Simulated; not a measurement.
Timings for Mg2Si: PBE, CCSD(T) and more

Mg2Si has 3 atoms, and is taken here as neutral and with spin multiplicity 3, which need not be its ground state. A run at the CCSD(T)/def2-TZVPP level (106 basis functions) took 8.0 s, on 4 threads of an Arm Neoverse V1, building on an earlier run. Every run below took under a minute.

Neighbour distances: Mg–Si 2.62 Å. Single points, computed with an electronic-structure code. Settings: unrestricted; no search from other starts. Each run used 4 threads of an Arm Neoverse V1.

Method        Basis                       Energy (hartree)  Correlation energy (hartree)  Wall time  Notes
PBE-D4        def2-TZVP (101 functions)   −689.19544        –                             1.1 s      started from an earlier run
B97M-V        def2-TZVP (101 functions)   −689.40950        –                             4.3 s      started from an earlier run
r²SCAN-D4     def2-TZVP (101 functions)   −689.49444        –                             3.5 s      started from an earlier run
HF            STO-3G (27 functions)       −679.55096        –                             0.20 s
B3LYP-D4      def2-TZVP (101 functions)   −689.64158        –                             1.5 s      started from an earlier run
CAM-B3LYP-D4  def2-TZVP (101 functions)   −689.56745        –                             3.4 s      started from an earlier run
ωB97X-V       def2-TZVP (101 functions)   −689.42862        –                             19 s       started from an earlier run
MP2           def2-TZVP (101 functions)   −688.53289        −0.44481                      0.80 s     7 frozen orbitals; started from an earlier run
RPA@PBE       def2-TZVP (101 functions)   −688.83537        −0.78301                      1.8 s      7 frozen orbitals; started from an earlier run
CCSD(T)       def2-TZVPP (106 functions)  −688.60180        −0.51365                      8.0 s      7 frozen orbitals; started from an earlier run

No ratio to PBE-D4/def2-TZVP is drawn for the higher levels, because of different settings or a start from an earlier run. ⟨S²⟩ of the unrestricted determinant reaches 2.69, against 2.00 for a pure spin state. The T1 diagnostic reaches 0.061, so coupled cluster is less dependable here than usual.

The CCSD(T)/def2-TZVPP run was launched with:
    dft run in.yaml --threads 4 --pin off --events-out ev --progress --plain --max-ram 3916MiB

Each time is the wall time of a single run on a shared host, where other jobs can slow it. The times of the program are those of a development build of December 2026. Results belong to these settings; their convergence is not shown here.
